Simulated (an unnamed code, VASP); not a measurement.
# The cost of calculations on Ga2Si30

The system is a supercell of composition Ga2Si30. A run at the HSE06 level (32 atoms, 1×1×1 shifted k mesh) needed 10 min in VASP, with 1 MPI rank on a virtual AMD Turin.

Cell: 32 atoms, edges of 9.474 Å, angles of 109.5°, 20.46 Å³ per atom. Single points with forces and stress, computed with VASP 6.6.1. Settings: plane waves to 400 eV with PAW (Ga_d, Si); no spin polarisation.
- LDA (1×1×1 shifted mesh): 84 s with 1 MPI rank on an Intel Xeon Platinum 8481C (Sapphire Rapids); gap 0.84 eV, pressure −1.8 GPa, largest force 0.103 eV/Å
- PBE (2×2×2 shifted mesh): 4.1 min with 1 MPI rank on an AMD EPYC (Zen 5); gap 0.60 eV, pressure 1.4 GPa, largest force 0.068 eV/Å
- HSE06 (1×1×1 shifted mesh; PRECFOCK = Fast; also fields on a grid): 10 min with 1 MPI rank on a virtual AMD Turin; gap 1.43 eV, pressure −0.1 GPa, largest force 0.186 eV/Å

No ratio to PBE is drawn for HSE06, since the runs differ in hardware and settings. The gap is 0.59 eV wider with HSE06 than with LDA. The time of HSE06 includes a first step with PBE, which took 2.4 min. A busy host probably lengthened the run of HSE06.

The cell is the same as above. Single points with forces, run with the unnamed code. Settings: a 1×1×1 shifted k mesh; no spin polarisation. Hardware for each run: 8 threads of an AMD EPYC 9R45 (Zen 5).
- LDA (plane waves to 420 eV with PAW (an earlier set)): gap 0.84 eV, largest force 0.111 eV/Å
- r²SCAN (plane waves to 500 eV with PAW (an earlier set)): gap 1.04 eV, largest force 0.079 eV/Å

Each step of the HSE06 run was launched with `mpirun -np 1 vasp_std > vasp.out`.

Times are wall-clock times, each measured once on a host shared with other jobs, which makes it rough. Gaps lie between the cell's highest filled and lowest empty level on the k mesh. The 1×1×1 mesh is coarse, and a denser one would cost more. Results belong to these settings; their convergence is not shown here.
